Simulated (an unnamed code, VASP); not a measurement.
# What PBE and G₀W₀+BSE@PBE cost for KI

The system is a crystal of composition KI. A run at the G₀W₀+BSE@PBE level (2 atoms, 4×4×4 k mesh) took 4.5 min in VASP, with 1 MPI rank on an Intel Xeon Platinum 8375C (Ice Lake).

Cell: 2 atoms, space group Pm-3m, edges of 4.291 Å, angles of 90°, 39.51 Å³ per atom. Single points, run with VASP 6.6.1. Settings: no spin polarisation.

| Method | Basis | k mesh | Gap (eV) | Lowest direct exciton (eV) | Pressure (GPa) | Wall time | Hardware | Notes |
| --- | --- | --- | --- | --- | --- | --- | --- | --- |
| PBE | PAW (I_GW, K_sv_GW), 450 eV | 4×4×4 | 3.32 | – | 0.4 | 10 s | 1 MPI rank, Intel Xeon Platinum 8488C (Sapphire Rapids) |  |
| r²SCAN | PAW (I, K_sv), 550 eV | 4×4×4 | 4.04 | – | 0.1 | 61 s | 1 MPI rank, AMD EPYC 7R13 (Zen 3) |  |
| B3LYP | PAW (I, K_sv), 400 eV | 4×4×4 | 4.71 | – | 1.1 | 8.0 min | 1 MPI rank, AMD EPYC 7R13 (Zen 3) | also fields on a grid |
| G₀W₀@PBE | PAW (I_GW, K_sv_GW), 500 eV | 3×3×3 | 5.51 | – | – | 4.1 min | 1 MPI rank, Intel Xeon 6975P-C (Granite Rapids) | 515 bands; screening to 200 eV; PRECFOCK = Fast |
| QSGW@PBE | PAW (I_GW, K_sv_GW), 300 eV | 3×3×3 | 6.61 | – | – | 99 s | 4 MPI ranks, Intel Xeon 6975P-C (Granite Rapids) | 272 bands; screening to 130 eV; 5 iterations; PRECFOCK = Fast |
| evGW₀@PBE | PAW (I_GW, K_sv_GW), 450 eV | 4×4×4 | 5.54 | – | – | 15 min | 1 MPI rank, Intel Xeon Platinum 8488C (Sapphire Rapids) | 187 bands; screening to 100 eV; 4 iterations; PRECFOCK = Fast |
| G₀W₀+BSE@PBE | PAW (I_GW, K_sv_GW), 450 eV | 4×4×4 | 5.20 | 4.78 | – | 4.5 min | 1 MPI rank, Intel Xeon Platinum 8375C (Ice Lake) | 187 bands; screening to 100 eV; BSE over 4 filled and 6 empty bands; PRECFOCK = Fast in GW |

No ratio to PBE is drawn for the higher levels, since the runs differ in hardware or settings. The 5.51 eV of G₀W₀@PBE is a quasiparticle gap; its starting point has 3.44 eV. The exciton of G₀W₀+BSE@PBE is to be compared with that run's direct quasiparticle gap of 5.60 eV. The times of r²SCAN and B3LYP include a first step with PBE, which took 17 s and 8.3 s. Of the 4.5 min for G₀W₀+BSE@PBE, the GW step itself took 2.4 min and the BSE step took 17 s. A busy host probably lengthened the run of QSGW@PBE.

Cell: 2 atoms, space group Pm-3m, edges of 4.291 Å, angles of 90°, 39.51 Å³ per atom. Single points, computed with the unnamed code. Settings: no spin polarisation.

| Method | Basis | k mesh | Gap (eV) | Pressure (GPa) | Correlation energy (eV/atom) | Hardware | Notes |
| --- | --- | --- | --- | --- | --- | --- | --- |
| PBE | PAW, 420 eV | 6×6×6 | 3.33 | 0.5 | – | 2 threads, Arm Neoverse N1 | also forces, stress and bands on a path |
| r²SCAN | PAW, 500 eV | 4×4×4 | 4.04 | 0.1 | – | 4 threads, Arm Neoverse N1 | also forces and stress |
| PBE0 | PAW, 420 eV | 4×4×4 | 4.99 | 0.3 | – | 2 threads, AMD EPYC 9R45 (Zen 5) | also forces, stress and bands on a path |
| RPA@PBE | norm-conserving potentials, 952 eV | 4×4×4 | – | – | −11.880 | 1 × NVIDIA H100 + 2 threads, AMD EPYC 7R13 (Zen 3) | response to 229 eV, extrapolated; also fields on a grid |
| G₀W₀@PBE | PAW, 420 eV | 4×4×4 | 5.28 | – | – | 1 × NVIDIA H100 + 2 threads, AMD EPYC 7R13 (Zen 3) | 433 empty bands; screening to 180 eV; contour deformation |

No ratio to PBE is drawn for the higher levels, since the runs differ in hardware and settings. The 5.28 eV of G₀W₀@PBE is a quasiparticle gap; its starting point has 3.33 eV.

Starting cell: 2 atoms, space group Pm-3m, edges of 4.340 Å, angles of 90°, 40.87 Å³ per atom. Relaxations of cell and atoms, computed with VASP 6.6.1. Settings: plane waves to 600 eV with PAW (I, K_sv); a 6×6×6 k mesh; no spin polarisation.

| Method | Relaxed volume (Å³/atom) | Gap (eV) | Wall time | Hardware |
| --- | --- | --- | --- | --- |
| LDA | 35.11 | 3.32 | 2.5 min | 1 MPI rank, Intel Xeon Platinum 8259CL (Cascade Lake) |
| r²SCAN | 39.60 | 4.03 | 1.8 min | 1 MPI rank, Intel Xeon 6975P-C (Granite Rapids) |

No ratio is drawn from the two times, since the runs differ in hardware. The cell relaxes to 39.60 Å³ per atom with r²SCAN, against 35.11 with LDA. The time of r²SCAN includes a first step with PBE, which took 7.5 s.

Starting cell: 2 atoms, space group Pm-3m, edges of 4.291 Å, angles of 90°, 39.51 Å³ per atom. Relaxation of cell and atoms, run with VASP 6.6.1. Settings: plane waves to 600 eV with PAW (I, K_sv); a 4×4×4 k mesh; no spin polarisation. HSE06 took 19 min with 1 MPI rank on an Intel Xeon Platinum 8488C (Sapphire Rapids). Result: relaxed volume 40.44 Å³/atom, gap 4.24 eV.

The time of HSE06 includes a first step with PBE, which took 10 s.

Each step of the G₀W₀+BSE@PBE run was launched with `mpirun -np 1 vasp_std > vasp.out`.

Times are wall-clock times, each measured once on a host shared with other jobs, which makes it rough. The unnamed code was a development build of December 2026. Gaps are read on the k mesh, which can miss the band edges. The results hold for the settings shown, and need not be converged.
